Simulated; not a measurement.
# AlSiH2F2: results and run times by method

AlSiH2F2 (SMILES [F][Al]([F])[SiH2+]) has 6 atoms, and is taken here with a charge of +1 and with spin multiplicity 1. A run at the CCSD(T)/def2-TZVPP level (174 basis functions) finished in 32 s, on 2 threads of an Arm Neoverse V2.

Neighbour distances: Al–Si 2.50 Å, Al–F 1.61 Å, Si–H 1.48 Å. Single points, computed with an electronic-structure code. Settings: def2-TZVPP (174 functions). Each one ran with 2 threads of an Arm Neoverse V2.

| Method | Energy (hartree) | Correlation energy (hartree) | HOMO–LUMO gap (eV) | Wall time | Notes |
| --- | --- | --- | --- | --- | --- |
| PBE-D4 | −732.25261 | – | – | 1.4 s |  |
| r²SCAN-D4 | −732.59126 | – | – | 3.6 s |  |
| B3LYP-D4 | −732.78054 | – | – | 2.2 s |  |
| PBE0-D4 | −732.30080 | – | 5.29 | 2.1 s |  |
| ωB97M-V | −732.64462 | – | – | 7.5 s |  |
| CCSD(T) | −731.55367 | −0.70264 | – | 32 s | 12 frozen orbitals |

At the same numerical settings on the same kind of machine, r²SCAN-D4 took about 2.7 times as long as PBE-D4, ωB97M-V about 5.6 times and CCSD(T) about 23 times.

The CCSD(T) run was launched with `dft run in.yaml --threads 2 --pin off --events-out ev --progress --plain --max-ram 4352MiB`.

Each time is the wall time of a single run on a shared host, where other jobs can slow it. The times of the program are those of a development build of December 2026. Unless noted, its times include a search for a lower state from other starts. Results belong to these settings; their convergence is not shown here.
